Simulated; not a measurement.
# Timings for In8: PBE, PBE0 and more

In8 has 8 atoms, and is taken here as neutral and with spin multiplicity 3, which need not be its ground state. A run at the PBE0-D4/def2-SVP level (208 basis functions) needed 40 s, on 4 threads of an Arm Neoverse V1. Every run below took under a minute.

Neighbour distances: In–In 2.83 to 3.14 Å. Single points, run with an electronic-structure code. Settings: def2-SVP (208 functions); unrestricted; no search from other starts; core potential. Each run used 4 threads of an Arm Neoverse V1.
- PBE-D4 (started from an earlier run): 16 s; energy −1521.38844 hartree
- r²SCAN-D4 (started from an earlier run): 43 s; energy −1521.89104 hartree
- PBE0-D4: 40 s; energy −1521.34214 hartree

No ratio to PBE-D4 is drawn for r²SCAN-D4 or PBE0-D4, because of different settings or a start from an earlier run.

The PBE0-D4 run was launched with `dft run in.yaml --threads 4 --pin off --events-out ev --progress --plain --max-ram 6963MiB`.

Each time is the wall time of a single run on a shared host, where other jobs can slow it. The program was a development build of December 2026, and later builds may differ in speed. The results hold for the settings shown, and need not be converged.
